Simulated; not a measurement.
# Timings for Cu16GaAl15S32: PBEsol and HSE06

The system is a periodic cell of composition Cu16GaAl15S32. A run at the HSE06 level (64 atoms, 1×1×1 k mesh) needed 53 s, on one NVIDIA H100 GPU and 2 threads of an AMD EPYC 7R13 (Zen 3).

Cell: 64 atoms, edges of 10.511, 10.512 and 10.462 Å, angles of 90°, 18.06 Å³ per atom. Single point with forces, populations, fields on a grid and analysis of states, computed with an electronic-structure code. Settings: plane waves to 420 eV with PAW; a 1×1×1 k mesh; no spin polarisation. HSE06 took 53 s on one NVIDIA H100 GPU and 2 threads of an AMD EPYC 7R13 (Zen 3). Result: gap 3.07 eV, largest force 0.630 eV/Å.

The forces show that the atoms are well away from equilibrium.

Starting cell: 64 atoms, space group P1, edges of 10.513, 10.513 and 10.462 Å, angles of 90°, 18.07 Å³ per atom. Relaxation of the atoms and part of the cell, run with an electronic-structure code. Further output: populations. Settings: plane waves to 420 eV with PAW; a 1×1×1 shifted k mesh; no spin polarisation; symmetry off. PBEsol took 12 s on one NVIDIA H100 GPU and 2 threads of an AMD EPYC 7R13 (Zen 3). Result: relaxed volume 18.06 Å³/atom, gap 2.37 eV.

The HSE06 run was launched with `dft run in.yaml --threads 2 --pin off --max-ram 20900MiB --runs-dir r --events-out ev --progress --plain --backend cuda --devices 0, --max-vram 18GiB`.

Times are wall-clock times, each measured once on a shared host, where other jobs can slow it. Other jobs may have used the GPU too. The program was a development build of December 2026, and later builds may differ in speed. Gaps are read on the k mesh, which can miss the band edges. The results hold for the settings shown, and need not be converged.
